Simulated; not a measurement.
# C2H2Al2B: results and run times by method

C2H2Al2B has 7 atoms, and is taken here with a charge of −1 and with spin multiplicity 1. A run at the r²SCAN-D4/def2-SVPD level (124 basis functions) needed 2.9 s, on 2 threads of an Arm Neoverse V1. Every run below took under ten seconds.

Neighbour distances include: Al–Al 2.54 Å, Al–C 1.95 to 2.41 Å, Al–B 2.03 Å, C–C 1.28 Å. No bond of normal length joins C2HAl2B and H, which come within 1.99 Å. Single points, run with an electronic-structure code. Each one ran with 2 threads of an Arm Neoverse V1.
- r²SCAN-D4 (def2-SVPD, 124 functions; no search from other starts): 2.9 s; energy −586.66766 hartree
- HF (STO-3G, 35 functions): 0.14 s; energy −577.88612 hartree

No ratio is drawn from the two times, since the runs differ in settings.

The r²SCAN-D4/def2-SVPD run was launched with `dft run input.yaml --threads 2 --pin off --max-ram 4350MiB --events-out events.jsonl --progress --plain --runs-dir runs`.

Times are wall-clock times, each measured once on a shared host, where other jobs can slow it. The program was a development build of December 2026, and later builds may differ in speed. Unless noted, its times include a search for a lower state from other starts. The results hold for the settings shown, and need not be converged.
